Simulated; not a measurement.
# MgCd3Te4: results and run times by method

The system is a crystal of composition MgCd3Te4. A run at the r²SCAN level (8 atoms, 6×6×2 k mesh) finished in 24 s, on 4 threads of an Intel Xeon Platinum 8488C (Sapphire Rapids), building on an earlier run. Every run below took under a minute.

Cell: 8 atoms, space group P3m1, edges of 4.661, 4.661 and 15.238 Å, angles of 90°, 90° and 120°, 35.83 Å³ per atom. Single points, computed with an electronic-structure code. Settings: no spin polarisation. Each run used 4 threads of an Intel Xeon Platinum 8488C (Sapphire Rapids).
- LDA (plane waves to 420 eV with PAW; 6×6×2 mesh; also forces, stress, bands on a path, DOS, Bader charges, populations and fields on a grid): 57 s; gap 0.66 eV, pressure −3.2 GPa, largest force 0.169 eV/Å
- PBE (plane waves to 420 eV with PAW; 6×6×1 mesh; also forces and stress): 2.9 s; gap 0.91 eV, pressure 0.0 GPa, largest force 0.008 eV/Å
- r²SCAN (plane waves to 500 eV with PAW; 6×6×2 mesh; started from an earlier run; also analysis of states): 24 s; gap 1.42 eV

No ratio to PBE is drawn for r²SCAN, since the runs differ in settings.

The r²SCAN run was launched with `dft run input.yaml --threads 4 --pin off --max-ram 8192MiB --backend cpu --events-out ev --progress --plain --runs-dir out`.

Each time is the wall time of a single run on a shared host, where other jobs can slow it. The times of the program are those of a development build of December 2026. Gaps are read on the k mesh, which can miss the band edges. Results belong to these settings; their convergence is not shown here.
